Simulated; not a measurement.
# How long does CCSD(T) take for ZnSnSiH4O?

ZnSnSiH4O has 8 atoms, and is taken here as neutral and with spin multiplicity 1. A run at the CCSD(T)/def2-TZVPP level (243 basis functions) finished in 3.0 min, on 4 threads of an Arm Neoverse V2.

Neighbour distances include: Zn–Sn 2.85 Å, Sn–Si 2.62 Å, Sn–O 1.99 Å, Zn–Si 2.37 Å. Single points, computed with an electronic-structure code. Settings: core potential. Each one ran with 4 threads of an Arm Neoverse V2.

| Method | Basis | Energy (hartree) | Correlation energy (hartree) | HOMO–LUMO gap (eV) | Dipole (D) | Wall time | Notes |
| --- | --- | --- | --- | --- | --- | --- | --- |
| BLYP-D4 | def2-TZVPP (243 functions) | −2360.87600 | – | 2.78 | – | 2.4 s |  |
| revPBE-D4 | def2-TZVPP (243 functions) | −2360.70767 | – | 2.88 | – | 2.2 s |  |
| B97M-V | def2-TZVPP (243 functions) | −2360.39833 | – | 3.06 | – | 9.5 s |  |
| r²SCAN-D4 | def2-TZVPP (243 functions) | −2360.85249 | – | 3.25 | 1.99 | 5.5 s | also forces |
| HSE06-D4 | def2-TZVPP (243 functions) | −2360.38930 | – | 3.81 | – | 4.1 s |  |
| LC-ωPBE | def2-TZVPP (243 functions) | −2360.50576 | – | 8.77 | – | 2.9 s |  |
| PBE0-D4 | def2-TZVPP (243 functions) | −2360.40289 | – | 4.56 | – | 3.8 s |  |
| PBE-QIDH | def2-TZVPP (243 functions) | −2359.85532 | – | – | – | 7.0 s | 19 frozen orbitals |
| MP2 | def2-QZVPP (429 functions) | −2358.82451 | −1.48121 | – | – | 16 s | 19 frozen orbitals |
| RPA@PBE | def2-TZVPP (243 functions) | −2358.90976 | −1.72190 | – | – | 5.5 s | 19 frozen orbitals |
| CCSD(T) | def2-TZVPP (243 functions) | −2358.50052 | −1.21407 | – | – | 3.0 min | 19 frozen orbitals |

On like hardware and at like settings, PBE-QIDH/def2-TZVPP took about 2.9 times as long as BLYP-D4/def2-TZVPP, RPA@PBE/def2-TZVPP about 2.3 times and CCSD(T)/def2-TZVPP about 75 times. No ratio to BLYP-D4/def2-TZVPP is drawn for r²SCAN-D4/def2-TZVPP or MP2/def2-QZVPP, since the runs differ in settings.

The CCSD(T)/def2-TZVPP run was launched with `dft run in.yaml --threads 4 --pin off --events-out ev --progress --plain --max-ram 10444MiB`.

Times are wall-clock times, each measured once on a host shared with other jobs, which makes it rough. The program was a development build of December 2026, and later builds may differ in speed. Unless noted, its times include a search for a lower state from other starts. Results belong to these settings; their convergence is not shown here.
